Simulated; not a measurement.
# C7H4N2O at 3 levels of theory: results, times and hardware

C7H4N2O (SMILES N#Cc1ccnc(C=O)c1) has 14 atoms, and is taken here as neutral and with spin multiplicity 1. A run at the CCSD(T)/def2-SVP level (160 basis functions) needed 2.4 min, on 2 threads of an Arm Neoverse V1.

Neighbour distances: C–O 1.21 Å, C–N 1.16 to 1.34 Å, C–C 1.40 to 1.50 Å, C–H 1.09 to 1.12 Å. Single points, run with an electronic-structure code. Hardware for each run: 2 threads of an Arm Neoverse V1.

| Method | Basis | Energy (hartree) | Correlation energy (hartree) | Wall time | Notes |
| --- | --- | --- | --- | --- | --- |
| MP2 | def2-TZVPP (366 functions) | −452.99290 | −1.68011 | 32 s | 10 frozen orbitals |
| CCSD(T) | def2-SVP (160 functions) | −452.27451 | −1.47364 | 2.4 min | 10 frozen orbitals |

No ratio is drawn from the two times, since the runs differ in settings.

Another geometry was used too. Neighbour distances: C–O 1.20 Å, C–N 1.14 to 1.33 Å, C–C 1.39 to 1.48 Å, C–H 1.08 to 1.10 Å. Single point, run with an electronic-structure code. Settings: def2-SVP (160 functions); no search from other starts. r²SCAN-D4 took 5.4 s on 2 threads of an Arm Neoverse V1. Result: energy −453.25775 hartree, HOMO–LUMO gap 3.03 eV.

The CCSD(T)/def2-SVP run was launched with `dft run input.yaml --threads 2 --pin off --max-ram 5220MiB --events-out events.jsonl --progress --plain --runs-dir runs`.

Times are wall-clock times, each measured once on a shared host, where other jobs can slow it. The times of the program are those of a development build of December 2026. Unless noted, its times include a search for a lower state from other starts. The results hold for the settings shown, and need not be converged.
